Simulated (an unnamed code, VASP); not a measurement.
CsNb: results and run times by method

The system is a crystal of composition CsNb. A run at the HSE06 level (2 atoms, 5×5×5 k mesh) finished in 89 min in VASP, with 1 MPI rank on an Intel Xeon.

Starting cell: 2 atoms, space group Pm-3m, edges of 3.988 Å, angles of 90°, 31.71 Å³ per atom. Relaxation of cell and atoms, computed with the unnamed code. Further output: DOS, Bader charges, populations and fields on a grid. Settings: plane waves to 500 eV with PAW; a 9×9×9 k mesh; no spin polarisation; started from an earlier run; r²SCAN. Result: relaxed volume 24.95 Å³/atom, no gap.

Another cell: 2 atoms, space group Pm-3m, edges of 4.017 Å, angles of 90°, 32.40 Å³ per atom. Single point with populations, computed with VASP 6.6.1. Settings: plane waves to 520 eV with PAW (Cs_sv, Nb_sv); a 5×5×5 k mesh; spin-polarised. HSE06 took 89 min with 1 MPI rank on an Intel Xeon. Result: no gap, pressure 7.1 GPa, net moment 5.00 μB.

The time of HSE06 includes a first step with PBE, which took 16 s.

Each step of the HSE06 run was launched with:
    mpirun -np 1 vasp_std > vasp.out

Times are wall-clock times, each measured once on a host shared with other jobs, which makes it rough. The unnamed code was a development build of December 2026. Results belong to these settings; their convergence is not shown here.
